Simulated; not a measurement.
# The cost of calculations on MgSiNH2Br

MgSiNH2Br (SMILES N[Si][Mg][Br]) has 6 atoms, and is taken here as neutral and with spin multiplicity 1. A run at the r²SCAN-D4/def2-SVP level (92 basis functions) took 4.8 s, on 2 threads of an Intel Xeon at 2.5 GHz (Skylake/Cascade Lake). Every run below took under ten seconds.

Neighbour distances: Mg–Br 2.52 Å, Mg–Si 2.49 Å, Si–N 1.72 Å, N–H 1.01 Å. Single points, run with an electronic-structure code. Hardware for each run: 2 threads of an Intel Xeon at 2.5 GHz (Skylake/Cascade Lake).

| Method | Basis | Energy (hartree) | Wall time | Notes |
| --- | --- | --- | --- | --- |
| r²SCAN-D4 | def2-SVP (92 functions) | −3119.11152 | 4.8 s | no search from other starts |
| HF | STO-3G (43 functions) | −3082.27853 | 0.93 s |  |

No cost ratio is given, since the runs differ in settings.

The r²SCAN-D4/def2-SVP run was launched with `dft run input.yaml --threads 2 --pin off --max-ram 4350MiB --events-out events.jsonl --progress --plain --runs-dir runs`.

Times are wall-clock times, each measured once on a host shared with other jobs, which makes it rough. The times of the program are those of a development build of December 2026. Unless noted, its times include a search for a lower state from other starts. Results belong to these settings; their convergence is not shown here.
